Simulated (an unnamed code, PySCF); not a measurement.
# The cost of calculations on C6H5FSi

C6H5FSi (SMILES C#CC=C(C#C)[SiH2]F) has 13 atoms, and is taken here as neutral and with spin multiplicity 1. A run at the CCSD(T)/def2-SVP level (141 basis functions) took 34 s in the unnamed code, on 4 threads of an Arm Neoverse V1.

Neighbour distances include: Si–F 1.63 Å, Si–C 1.89 Å, C–C 1.22 to 1.42 Å, Si–H 1.48 Å. Single points, run with the unnamed code. Hardware for each run: 4 threads of an Arm Neoverse V1.
- MP2 (def2-TZVPP, 329 functions; 12 frozen orbitals): 12 s; energy −619.82789 hartree, correlation energy −1.28134 hartree
- CCSD(T) (def2-SVP, 141 functions; 12 frozen orbitals): 34 s; energy −619.18176 hartree, correlation energy −1.12688 hartree

No cost ratio is given, since the runs differ in settings.

Another geometry was used too. Neighbour distances include: Si–F 1.61 Å, Si–C 1.89 Å, C–C 1.20 to 1.41 Å, Si–H 1.46 Å. NMR calculation with field gradients, run with PySCF 2.14.0 (with in-house routines). Settings: pcSseg-1 (168 functions); density fitting; PBE0. Result: mean C shielding 77.9 ppm, mean H shielding 26.81 ppm, HOMO–LUMO gap 5.03 eV.

Another geometry was used too. Neighbour distances include: Si–F 1.61 Å, Si–C 1.89 Å, C–C 1.20 to 1.41 Å, Si–H 1.45 to 1.46 Å. Single point, computed with the unnamed code. Settings: def2-SVP (141 functions); no search from other starts. r²SCAN-D4 took 1.9 s on 4 threads of an Arm Neoverse V1. Result: energy −620.32465 hartree.

The CCSD(T)/def2-SVP run was launched with `dft run input.yaml --threads 4 --pin off --max-ram 7830MiB --events-out events.jsonl --progress --plain --runs-dir runs`.

Times are wall-clock times, each measured once on a shared host, where other jobs can slow it. The unnamed code was a development build of December 2026, and later builds may differ in speed. Unless noted, its times include a search for a lower state from other starts. The results hold for the settings shown, and need not be converged.
